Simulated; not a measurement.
# The cost of calculations on CH3BS

CH3BS has 6 atoms, and is taken here as neutral and with spin multiplicity 1. A run at the CCSD(T)/def2-TZVPP level (146 basis functions) needed 17 s, on 2 threads of an Arm Neoverse N1.

Neighbour distances: C–S 1.59 Å, B–C 1.41 Å, S–H 1.37 Å, B–H 1.20 Å. Single points, run with an electronic-structure code. Settings: def2-TZVPP (146 functions). Each run used 2 threads of an Arm Neoverse N1.
- PBE-D4: 1.8 s; energy −462.64109 hartree
- r²SCAN-D4: 4.0 s; energy −462.83458 hartree
- B3LYP-D4: 2.5 s; energy −462.93730 hartree
- PBE0-D4: 2.3 s; energy −462.67783 hartree, HOMO–LUMO gap 4.66 eV
- ωB97M-V: 8.0 s; energy −462.84409 hartree
- CCSD(T) (7 frozen orbitals): 17 s; energy −462.26483 hartree, correlation energy −0.48521 hartree

On like hardware and at like settings, r²SCAN-D4 took about 2.2 times as long as PBE-D4, ωB97M-V about 4.5 times and CCSD(T) about 9.5 times.

The CCSD(T) run was launched with `dft run in.yaml --threads 2 --pin off --events-out ev --progress --plain --max-ram 4352MiB`.

Each time is the wall time of a single run on a host shared with other jobs, which makes it rough. The times of the program are those of a development build of December 2026. Unless noted, its times include a search for a lower state from other starts. The results hold for the settings shown, and need not be converged.
